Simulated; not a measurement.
# The cost of calculations on ThMoB4

The system is a crystal of composition ThMoB4. A run at the r²SCAN level (12 atoms, 6×6×9 k mesh) took 1.7 min, on 1 thread of an Arm Neoverse V1. Every run below took under ten minutes.

Cell: 12 atoms, space group Cmmm, edges of 6.108, 6.108 and 3.771 Å, angles of 90°, 90° and 104.5°, 11.35 Å³ per atom. Single points with forces, stress, populations and field gradients, computed with an electronic-structure code. Settings: a 6×6×9 k mesh. Each run used 1 thread of an Arm Neoverse V1.
- PBE+SOC (plane waves to 420 eV with fully relativistic PAW; noncollinear spin): 7.2 min; no gap, pressure −0.1 GPa, largest force 0.035 eV/Å
- r²SCAN (plane waves to 500 eV with PAW; no spin polarisation): 1.7 min; no gap, pressure 0.4 GPa, largest force 0.162 eV/Å

No ratio is drawn from the two times, since the runs differ in settings.

The r²SCAN run was launched with `dft run input.yaml --threads 1 --pin off --max-ram 3072MiB --backend cpu --events-out ev --progress --plain --runs-dir out`.

Each time is the wall time of a single run on a host shared with other jobs, which makes it rough. The program was a development build of December 2026, and later builds may differ in speed. With spin, its times can include a search for a lower state. The results hold for the settings shown, and need not be converged.
